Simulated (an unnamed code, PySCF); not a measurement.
# C5H3Cl2N at 3 levels of theory: results, times and hardware

C5H3Cl2N (SMILES N#CC1CC1=C(Cl)Cl) has 11 atoms, and is taken here as neutral and with spin multiplicity 1. A run at the r²SCAN-D4/def2-SVP level (135 basis functions) took 1.4 s in the unnamed code, on 4 threads of an Arm Neoverse V2.

Neighbour distances: C–Cl 1.73 Å, C–N 1.14 Å, C–C 1.31 to 1.53 Å, C–H 1.08 to 1.09 Å. Single points, computed with the unnamed code. Hardware for each run: 4 threads of an Arm Neoverse V2.
- r²SCAN-D4 (def2-SVP, 135 functions; no search from other starts): 1.4 s; energy −1166.72286 hartree
- HF (STO-3G, 51 functions): 0.16 s; energy −1151.54928 hartree

No cost ratio is given, since the runs differ in settings.

Neighbour distances: C–Cl 1.73 Å, C–N 1.14 Å, C–C 1.31 to 1.53 Å, C–H 1.08 to 1.09 Å. NMR calculation with field gradients, computed with PySCF 2.14.0 (with in-house routines). Settings: pcseg-1 (135 functions); density fitting; revPBE on 1 thread of an Arm Neoverse N1. Result: mean C shielding 111.2 ppm, mean H shielding 29.83 ppm, HOMO–LUMO gap 4.70 eV.

The r²SCAN-D4/def2-SVP run was launched with `dft run input.yaml --threads 4 --pin off --max-ram 7830MiB --events-out events.jsonl --progress --plain --runs-dir runs`.

Each time is the wall time of a single run on a host shared with other jobs, which makes it rough. The unnamed code was a development build of December 2026, and later builds may differ in speed. Unless noted, its times include a search for a lower state from other starts. Results belong to these settings; their convergence is not shown here.
